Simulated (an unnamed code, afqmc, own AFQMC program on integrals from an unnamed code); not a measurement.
# AlH3O: results and run times by method

AlH3O has 5 atoms, and is taken here as neutral and with spin multiplicity 3, which need not be its ground state.

Neighbour distances: Al–H 1.59 to 1.80 Å. No bond of normal length joins AlH3 and O, which come within 1.52 Å. The geometry need not be a minimum. Single points, computed with the unnamed code.

| Method | Basis | Energy (hartree) | Correlation energy (hartree) | Wall time | Hardware | Notes |
| --- | --- | --- | --- | --- | --- | --- |
| PBE | cc-pVDZ (47 functions) | −319.03279 | – | 13 s | 1 thread, Arm Neoverse V1 | unrestricted |
| r²SCAN | cc-pVDZ (47 functions) | −319.19426 | – | 27 s | 1 thread, Arm Neoverse V1 | unrestricted |
| HF | cc-pVDZ (47 functions) | −318.39230 | – | 2.0 s | 1 thread, Arm Neoverse V1 | unrestricted |
| B3LYP | cc-pVDZ (47 functions) | −319.28880 | – | 3.9 s | 1 thread, Arm Neoverse V1 | unrestricted |
| PBE0 | cc-pVDZ (47 functions) | −319.06234 | – | 13 s | 1 thread, Arm Neoverse V1 | unrestricted |
| ωB97M-V | cc-pVDZ (47 functions) | −319.20344 | – | 89 s | 1 thread, Arm Neoverse V1 | unrestricted |
| B2PLYP | cc-pVDZ (47 functions) | −319.07030 | – | 13 s | 1 thread, Arm Neoverse V1 | 6 frozen orbitals; unrestricted |
| MP2 | 6-31G* (40 functions) | −318.52903 | −0.16973 | 2.7 s | 1 thread, Arm Neoverse V1 | 6 frozen orbitals; restricted open-shell |
| RPA@PBE | cc-pVDZ (47 functions) | −318.76980 | −0.41381 | 25 s | 1 thread, Arm Neoverse V1 | 6 frozen orbitals; unrestricted |
| SC-NEVPT2(4,4) | cc-pVDZ (47 functions) | −318.58823 | – | 4.9 s | 1 thread, Arm Neoverse V1 | frozen core; restricted open-shell |
| CCSD(T) | cc-pVDZ (47 functions) | −318.62850 | −0.23620 | 9.0 s | 1 thread, Arm Neoverse V1 | 6 frozen orbitals; unrestricted |
| CCSD(T) | def2-QZVPP (217 functions) | −318.76043 | −0.32337 | 12 s | 1 × NVIDIA H100 + 1 thread, AMD EPYC 7R13 (Zen 3) | 6 frozen orbitals; unrestricted |
| CCSDT(Q) | cc-pVDZ (47 functions) | −318.62961 | −0.23731 | 56 s | 1 thread, Arm Neoverse V1 | 6 frozen orbitals; unrestricted |

No ratio to PBE/cc-pVDZ is drawn for the higher levels, because of different hardware or settings or searches for a lower state. CCSDT(Q)/cc-pVDZ lies 1.11 millihartree below CCSD(T)/cc-pVDZ.

The geometry is the same as above. Single point, computed with afqmc (an in-house AFQMC program). Settings: cc-pVTZ (106 functions); unrestricted; 12 correlated electrons; integrals made beforehand; AFQMC/HF (phaseless, with the HF trial state; statistical error 1.04 millihartree). Result: energy −318.72614 hartree.

The AFQMC/HF/cc-pVTZ run was launched with `afqmc ham --method phaseless --trial hf --walkers 1000 --populations 20 --least-time 40 --time-step 0.005 --steps-per-block 20 --equilibration-blocks 112 --max-blocks 4000 --target-error 0.0010500000000000002 --factor-cut 1e-05 --start spin_pure --seed 1109 --taylor-order 6`.

Times are wall-clock times, each measured once on a host shared with other jobs, which makes it rough. Other jobs may have used the GPU too. The times of the unnamed code are those of a development build of December 2026. Unless noted, its times include a search for a lower state from other starts. Results belong to these settings; their convergence is not shown here.
